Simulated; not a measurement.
# HfH3S3F at 2 levels of theory: results, times and hardware

HfH3S3F (SMILES [F][Hf]([SH])([SH])[SH]) has 8 atoms, and is taken here as neutral and with spin multiplicity 3, which need not be its ground state. A run at the PBE0/def2-TZVPD level (248 basis functions) needed 4.7 min, on 2 threads of an Arm Neoverse V2.

Neighbour distances: Hf–S 2.43 Å, Hf–F 1.90 Å, S–H 1.36 Å. Single point, run with an electronic-structure code. Settings: def2-TZVPD (248 functions); unrestricted; core potential. PBE0 took 4.7 min on 2 threads of an Arm Neoverse V2. Result: energy −1343.88319 hartree.

Another geometry was used too. Neighbour distances: Hf–S 2.50 Å, Hf–F 1.86 Å, S–H 1.33 Å. Single point, run with an electronic-structure code. Settings: def2-SVP (115 functions); unrestricted; no search from other starts; core potential. r²SCAN-D4 took 14 s on 2 threads of an Arm Neoverse V2. Result: energy −1343.76940 hartree.

The PBE0/def2-TZVPD run was launched with `dft run input.yaml --threads 2 --pin off --max-ram 5220MiB --events-out events.jsonl --progress --plain --runs-dir runs`.

Times are wall-clock times, each measured once on a host shared with other jobs, which makes it rough. The times of the program are those of a development build of December 2026. Unless noted, its times include a search for a lower state from other starts. The results hold for the settings shown, and need not be converged.
